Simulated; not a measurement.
# The cost of calculations on BeCdS2

The system is a crystal of composition BeCdS2. A run at the G₀W₀@PBE level (4 atoms, 4×4×4 k mesh) took 23 min, on 2 threads of an Arm Neoverse V1.

Cell: 4 atoms, space group R3m, edges of 6.742 Å, angles of 32.4°, 19.56 Å³ per atom. Single points, run with an electronic-structure code. Settings: no spin polarisation.

| Method | Basis | k mesh | Gap (eV) | Pressure (GPa) | Largest force (eV/Å) | Wall time | Hardware | Notes |
| --- | --- | --- | --- | --- | --- | --- | --- | --- |
| PBE | PAW, 420 eV | 8×8×8 | 1.93 | 1.1 | 0.112 | 6.9 s | 2 threads, Arm Neoverse V1 | also forces, stress and bands on a path |
| r²SCAN | PAW, 500 eV | 6×6×6 | 2.41 | 0.0 | 0.001 | 6.8 s | 2 threads, Arm Neoverse V1 | also forces and stress |
| HSE06 | PAW, 420 eV | 4×4×4 | 2.97 | −0.1 | 0.053 | 34 s | 4 threads, Arm Neoverse N1 | also forces and stress |
| G₀W₀@HSE06 | PAW, 420 eV | 4×4×4 | 3.43 | – | – | 8.1 min | 2 threads, Arm Neoverse V1 | 294 empty bands; screening to 140 eV; contour deformation |
| G₀W₀@LDA | PAW, 420 eV | 4×4×4 | 2.86 | – | – | 5.7 min | 2 threads, Arm Neoverse V1 | 294 empty bands; screening to 140 eV; contour deformation |
| G₀W₀@PBE | PAW, 420 eV | 4×4×4 | 2.99 | – | – | 23 min | 2 threads, Arm Neoverse V1 | 540 empty bands; screening to 210 eV; contour deformation |

No ratio to PBE is drawn for the higher levels, since the runs differ in hardware or settings. The 3.43 eV of G₀W₀@HSE06 is a quasiparticle gap; its starting point has 2.97 eV.

The G₀W₀@PBE run was launched with `dft run input.yaml --threads 2 --pin off --max-ram 3686MiB --backend cpu --events-out ev --progress --plain --runs-dir out`.

Each time is the wall time of a single run on a host shared with other jobs, which makes it rough. The times of the program are those of a development build of December 2026. Gaps are read on the k mesh, which can miss the band edges. The results hold for the settings shown, and need not be converged.
